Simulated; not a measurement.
# Timings for C3H10ClNSi2: r²SCAN, CCSD(T) and more

C3H10ClNSi2 (SMILES N[SiH]([SiH2]Cl)C1CC1) has 17 atoms, and is taken here as neutral and with spin multiplicity 1. A run at the CCSD(T)/def2-SVP level (160 basis functions) took 45 s, on 4 threads of an Arm Neoverse V1.

Neighbour distances include: Si–Cl 2.11 Å, Si–Si 2.36 Å, Si–N 1.74 Å, Si–C 1.87 Å. Single points, computed with an electronic-structure code. Hardware for each run: 4 threads of an Arm Neoverse V1.

| Method | Basis | Energy (hartree) | Correlation energy (hartree) | Wall time | Notes |
| --- | --- | --- | --- | --- | --- |
| MP2 | def2-TZVPP (390 functions) | −1212.55058 | −1.15286 | 16 s | 19 frozen orbitals |
| CCSD(T) | def2-SVP (160 functions) | −1211.86160 | −1.02498 | 45 s | 19 frozen orbitals |

No cost ratio is given, since the runs differ in settings.

Another geometry was used too. Neighbour distances include: Si–Cl 2.03 Å, Si–Si 2.31 Å, Si–N 1.73 Å, Si–C 1.89 Å. Single point, run with an electronic-structure code. Settings: def2-SVP (160 functions); no search from other starts. r²SCAN-D4 took 3.3 s on 4 threads of an Arm Neoverse V1. Result: energy −1213.67724 hartree.

The CCSD(T)/def2-SVP run was launched with `dft run input.yaml --threads 4 --pin off --max-ram 7830MiB --events-out events.jsonl --progress --plain --runs-dir runs`.

Each time is the wall time of a single run on a shared host, where other jobs can slow it. The program was a development build of December 2026, and later builds may differ in speed. Unless noted, its times include a search for a lower state from other starts. The results hold for the settings shown, and need not be converged.
